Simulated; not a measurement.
# The cost of calculations on C5H6ClF

C5H6ClF (SMILES CC(C=CCl)=CF) has 13 atoms, and is taken here as neutral and with spin multiplicity 1. A run at the r²SCAN-D4/def2-SVP level (132 basis functions) finished in 1.9 s, on 4 threads of an Arm Neoverse V1. Every run below took under ten seconds.

Neighbour distances: C–Cl 1.72 Å, C–F 1.34 Å, C–C 1.33 to 1.50 Å, C–H 1.08 to 1.09 Å. Single points, computed with an electronic-structure code. Hardware for each run: 4 threads of an Arm Neoverse V1.

| Method | Basis | Energy (hartree) | Wall time | Notes |
| --- | --- | --- | --- | --- |
| r²SCAN-D4 | def2-SVP (132 functions) | −753.58857 | 1.9 s | no search from other starts |
| HF | STO-3G (45 functions) | −743.05815 | 0.18 s |  |

No cost ratio is given, since the runs differ in settings.

The r²SCAN-D4/def2-SVP run was launched with `dft run input.yaml --threads 4 --pin off --max-ram 7830MiB --events-out events.jsonl --progress --plain --runs-dir runs`.

Each time is the wall time of a single run on a shared host, where other jobs can slow it. The program was a development build of December 2026, and later builds may differ in speed. Unless noted, its times include a search for a lower state from other starts. The results hold for the settings shown, and need not be converged.
